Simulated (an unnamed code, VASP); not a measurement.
AuSnP at 2 levels of theory: results, times and hardware

The system is a crystal of composition AuSnP. A relaxation of cell and atoms at the r²SCAN+rVV10 level (6 atoms, 8×8×8 k mesh) finished in 2.7 min in the unnamed code, on 2 threads of an Arm Neoverse V2.

Starting cell: 6 atoms, space group R-3m, edges of 13.689 Å, angles of 13.8°, 21.09 Å³ per atom. Relaxation of cell and atoms, run with the unnamed code. Settings: plane waves to 500 eV with PAW; an 8×8×8 k mesh; no spin polarisation. r²SCAN+rVV10 took 2.7 min on 2 threads of an Arm Neoverse V2. Result: relaxed volume 21.66 Å³/atom, no gap.

The cell is the same as at the start above. Single point with forces, stress and fields on a grid, computed with VASP 6.6.1. Settings: plane waves to 500 eV with PAW (Au, P, Sn_d); a 6×6×6 k mesh; no spin polarisation; PBEsol. Result: no gap, pressure −0.1 GPa, largest force 0.035 eV/Å.

The r²SCAN+rVV10 run was launched with:
    dft run input.yaml --threads 2 --pin off --max-ram 2211MiB --backend cpu --events-out ev --progress --plain --runs-dir out

Each time is the wall time of a single run on a shared host, where other jobs can slow it. The times of the unnamed code are those of a development build of December 2026. The results hold for the settings shown, and need not be converged.
